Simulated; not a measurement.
# The cost of calculations on Mg3Gd

The system is a crystal of composition Mg3Gd. A run at the r²SCAN level (8 atoms, 8×8×4 k mesh) took 51 s, on 2 threads of an Arm Neoverse V2.

Cell: 8 atoms, space group Pm-3m, edges of 6.637, 6.637 and 9.385 Å, angles of 45°, 45° and 60°, 25.84 Å³ per atom. Single points with forces, stress and populations, computed with an electronic-structure code. Settings: an 8×8×4 k mesh; spin-polarised. Hardware for each run: 2 threads of an Arm Neoverse V2.

| Method | Basis | Gap (eV) | Pressure (GPa) | Wall time | Notes |
| --- | --- | --- | --- | --- | --- |
| PBE | PAW, 420 eV | none | 0.0 | 17 s |  |
| r²SCAN | PAW, 500 eV | none | −0.3 | 51 s | also fields on a grid |

No cost ratio is given, since the runs differ in settings.

The r²SCAN run was launched with `dft run input.yaml --threads 2 --pin off --max-ram 2662MiB --backend cpu --events-out ev --progress --plain --runs-dir out`.

Each time is the wall time of a single run on a shared host, where other jobs can slow it. The program was a development build of December 2026, and later builds may differ in speed. With spin, its times can include a search for a lower state. Results belong to these settings; their convergence is not shown here.
